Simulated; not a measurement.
# The cost of calculations on C2H3ClO2

C2H3ClO2 has 8 atoms, and is taken here with a charge of −1 and with spin multiplicity 2. A run at the HSE06-D3(BJ)-ATM/cc-pVTZ level (196 basis functions) needed 26 s, on 2 threads of an Arm Neoverse V2.

Neighbour distances include: C–Cl 1.73 Å, C–O 1.34 Å, C–C 1.33 Å, O–H 0.96 to 0.97 Å. Single point with forces, computed with an electronic-structure code. Settings: cc-pVTZ (196 functions); unrestricted; no search from other starts. HSE06-D3(BJ)-ATM took 26 s on 2 threads of an Arm Neoverse V2. Result: energy −688.25210 hartree.

Another geometry was used too. Neighbour distances include: C–Cl 1.71 Å, C–O 1.29 to 1.39 Å, C–C 1.32 Å, O–H 0.84 to 1.12 Å. The geometry need not be a minimum. Single point, computed with an electronic-structure code. Settings: ANO-RCC-VTZP (196 functions); unrestricted. r²SCAN0 took 34 s on 2 threads of an Arm Neoverse V2. Result: energy −690.05098 hartree.

The HSE06-D3(BJ)-ATM/cc-pVTZ run was launched with `dft run in.yaml --threads 2 --pin off --events-out ev --progress --plain --max-ram 4352MiB`.

Each time is the wall time of a single run on a shared host, where other jobs can slow it. The program was a development build of December 2026, and later builds may differ in speed. Unless noted, its times include a search for a lower state from other starts. Results belong to these settings; their convergence is not shown here.
